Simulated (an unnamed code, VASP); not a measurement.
# How long does HSE06 take for BaNbS3?

The system is a crystal of composition BaNbS3. A run at the HSE06 level (10 atoms, 2×2×2 k mesh) finished in 10 min in VASP, with 1 MPI rank on an Intel Xeon Platinum 8488C (Sapphire Rapids).

Cell: 10 atoms, space group P6_3/mmc, edges of 6.953, 6.953 and 5.736 Å, angles of 90°, 90° and 120°, 24.01 Å³ per atom. Single points with forces and stress, run with the unnamed code. Settings: no spin polarisation.

| Method | Basis | k mesh | Gap (eV) | Pressure (GPa) | Largest force (eV/Å) | Notes |
| --- | --- | --- | --- | --- | --- | --- |
| PBE | PAW, 420 eV | 6×6×6 | none | −0.6 | 0.034 | also Bader charges and fields on a grid |
| r²SCAN | PAW, 500 eV | 3×3×4 | none | −1.1 | 0.180 |  |

Another cell: 10 atoms, space group P6_3/mmc, edges of 6.931, 6.931 and 5.816 Å, angles of 90°, 90° and 120°, 24.20 Å³ per atom. Single point with forces and stress, run with VASP 6.6.1. Settings: plane waves to 400 eV with PAW (Ba_sv, Nb_sv, S); a 2×2×2 k mesh; no spin polarisation. HSE06 (PRECFOCK = Fast) took 10 min with 1 MPI rank on an Intel Xeon Platinum 8488C (Sapphire Rapids). Result: no gap, pressure −1.4 GPa, largest force 0.187 eV/Å.

The time of HSE06 includes a first step with PBE, which took 44 s.

Starting cell: 10 atoms, space group P6_3/mmc, edges of 6.953, 6.953 and 5.736 Å, angles of 90°, 90° and 120°, 24.01 Å³ per atom. Relaxation of cell and atoms, computed with the unnamed code. Further output: fields on a grid. Settings: plane waves to 500 eV with PAW; a 6×6×8 k mesh; no spin polarisation; r²SCAN. Result: relaxed volume 23.74 Å³/atom, no gap.

Each step of the HSE06 run was launched with `mpirun -np 1 vasp_std > vasp.out`.

Each time is the wall time of a single run on a shared host, where other jobs can slow it. The unnamed code was a development build of December 2026. The 2×2×2 mesh is coarse, and a denser one would cost more. Results belong to these settings; their convergence is not shown here.
